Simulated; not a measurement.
Timings for Sr3Bi2: PBE and r²SCAN

The system is a crystal of composition Sr3Bi2. A run at the r²SCAN level (5 atoms, 6×6×6 k mesh) finished in 92 s, on 1 thread of an Arm Neoverse N1, building on an earlier run. Every run below took under five minutes.

Cell: 5 atoms, space group P-3m1, edges of 5.673, 5.673 and 7.426 Å, angles of 90°, 90° and 120°, 41.40 Å³ per atom. Single points, run with an electronic-structure code. Settings: a 6×6×6 k mesh; no spin polarisation. Each one ran with 1 thread of an Arm Neoverse N1.

Method  Basis        Gap (eV)  Pressure (GPa)  Largest force (eV/Å)  Wall time  Notes
PBE     PAW, 420 eV  0.18      0.0             0.008                 3.2 min    also forces, stress, bands on a path, DOS, Bader charges, populations and fields on a grid
r²SCAN  PAW, 500 eV  0.64      –               –                     92 s       started from an earlier run; also analysis of states

No cost ratio is given, since the runs differ in settings.

The r²SCAN run was launched with:
    dft run input.yaml --threads 1 --pin off --max-ram 2560MiB --backend cpu --events-out ev --progress --plain --runs-dir out

Each time is the wall time of a single run on a shared host, where other jobs can slow it. The times of the program are those of a development build of December 2026. Gaps are read on the k mesh, which can miss the band edges. The results hold for the settings shown, and need not be converged.
